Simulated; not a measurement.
AgI2 at 10 levels of theory: results, times and hardware

AgI2 has 3 atoms, and is taken here as neutral and with spin multiplicity 2. A run at the CCSD(T)/def2-SVP level (83 basis functions) finished in 6.5 s, on 4 threads of an Intel Xeon 6975P-C (Granite Rapids), building on an earlier run. Every run below took under a minute.

Neighbour distances: Ag–I 2.57 Å. Single points, run with an electronic-structure code. Settings: unrestricted; no search from other starts; core potential; started from an earlier run. Each one ran with 4 threads of an Intel Xeon 6975P-C (Granite Rapids).

Method     Basis                      Energy (hartree)  Correlation energy (hartree)  Wall time  Notes
BLYP-D4    def2-TZVP (140 functions)  −742.35024        –                             4.0 s
PBE-D4     def2-TZVP (140 functions)  −742.47587        –                             8.5 s      also forces
r²SCAN-D4  def2-TZVP (140 functions)  −742.76505        –                             6.0 s
HF         def2-TZVP (140 functions)  −739.49824        –                             3.8 s
B3LYP-D4   def2-TZVP (140 functions)  −742.72575        –                             6.5 s
PBE0-D4    def2-TZVP (140 functions)  −742.49773        –                             8.5 s
ωB97M-V    def2-TZVP (140 functions)  −742.35753        –                             50 s
PBE-QIDH   def2-TZVP (140 functions)  −742.04672        –                             8.5 s      8 frozen orbitals
MP2        def2-TZVP (140 functions)  −740.95318        −1.45494                      3.0 s      8 frozen orbitals
CCSD(T)    def2-SVP (83 functions)    −740.03828        −0.59151                      6.5 s      8 frozen orbitals

No ratio to PBE-D4/def2-TZVP is drawn for the higher levels, since the runs differ in settings. The T1 diagnostic reaches 0.047, so coupled cluster is less dependable here than usual.

The CCSD(T)/def2-SVP run was launched with:
    dft run in.yaml --threads 4 --pin off --events-out ev --progress --plain --max-ram 3916MiB

Each time is the wall time of a single run on a shared host, where other jobs can slow it. The program was a development build of December 2026, and later builds may differ in speed. Results belong to these settings; their convergence is not shown here.
